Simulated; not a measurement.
# GaSiNH3: results and run times by method

GaSiNH3 (SMILES N[Si][Ga].[H]) has 6 atoms, and is taken here as neutral and with spin multiplicity 2. A run at the r²SCAN-D4/def2-SVP level (79 basis functions) took 8.7 s, on 1 thread of an AMD EPYC (Zen 3).

Neighbour distances: Ga–Si 2.62 Å, Si–N 1.72 Å, N–H 1.01 Å. No bond of normal length joins GaSiNH2 and H, which come within 2.03 Å. Single points, run with an electronic-structure code. Settings: unrestricted. Each one ran with 1 thread of an AMD EPYC (Zen 3).

| Method | Basis | Energy (hartree) | Wall time | Notes |
| --- | --- | --- | --- | --- |
| r²SCAN-D4 | def2-SVP (79 functions) | −2270.38655 | 8.7 s | no search from other starts |
| HF | STO-3G (35 functions) | −2241.95142 | 17 s |  |

No cost ratio is given, since the runs differ in settings. ⟨S²⟩ of the unrestricted determinant reaches 1.79, against 0.75 for a pure spin state.

The r²SCAN-D4/def2-SVP run was launched with `dft run input.yaml --threads 1 --pin off --max-ram 2610MiB --events-out events.jsonl --progress --plain --runs-dir runs`.

Times are wall-clock times, each measured once on a host shared with other jobs, which makes it rough. The program was a development build of December 2026, and later builds may differ in speed. Unless noted, its times include a search for a lower state from other starts. Results belong to these settings; their convergence is not shown here.
